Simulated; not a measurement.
Timings for C2HS: PBE, CCSD(T) and more

C2HS (SMILES [C-]1=CS1) has 4 atoms, and is taken here with a charge of −1 and with spin multiplicity 1. A run at the CCSD(T)/def2-TZVPPD level (142 basis functions) finished in 7.5 s, on 2 threads of an Intel Xeon Platinum 8223CL. Every run below took under a minute.

Neighbour distances: C–S 1.80 to 2.10 Å, C–C 1.30 Å, C–H 1.08 Å. Single points, computed with an electronic-structure code. Settings: def2-TZVPPD (142 functions). Each one ran with 2 threads of an Intel Xeon Platinum 8223CL.

Method     Energy (hartree)  Correlation energy (hartree)  HOMO–LUMO gap (eV)  Wall time  Notes
PBE-D4     −474.69851        –                             –                   1.0 s
r²SCAN-D4  −474.88681        –                             –                   1.9 s
B3LYP-D4   −474.98727        –                             –                   1.4 s
PBE0-D4    −474.72746        –                             3.85                1.2 s
ωB97M-V    −474.91495        –                             –                   3.3 s
CCSD(T)    −474.31895        −0.53836                      –                   7.5 s      7 frozen orbitals

At the same numerical settings on the same kind of machine, r²SCAN-D4 took about 1.9 times as long as PBE-D4, ωB97M-V about 3.3 times and CCSD(T) about 7.5 times. The highest filled level lies above zero in at least one run, where the extra charge is then held only by the finite basis.

Neighbour distances at the start: C–S 1.83 to 2.00 Å, C–C 1.30 Å, C–H 1.08 Å. Geometry optimisations, run with an electronic-structure code.

Method     Basis                       Energy (hartree)  Wall time  Hardware                                             Notes
r²SCAN-D4  cc-pVDZ (51 functions)      −474.84174        12 s       1 thread, Intel Xeon Platinum 8259CL (Cascade Lake)  no search from other starts
PBE0-D4    def2-TZVPD (129 functions)  −474.72712        12 s       2 threads, Intel Xeon Platinum 8223CL

No ratio is drawn from the two times, since the runs differ in hardware and settings.

The CCSD(T)/def2-TZVPPD run was launched with:
    dft run in.yaml --threads 2 --pin off --events-out ev --progress --plain --max-ram 4352MiB

Times are wall-clock times, each measured once on a shared host, where other jobs can slow it. The program was a development build of December 2026, and later builds may differ in speed. Unless noted, its times include a search for a lower state from other starts. The results hold for the settings shown, and need not be converged.
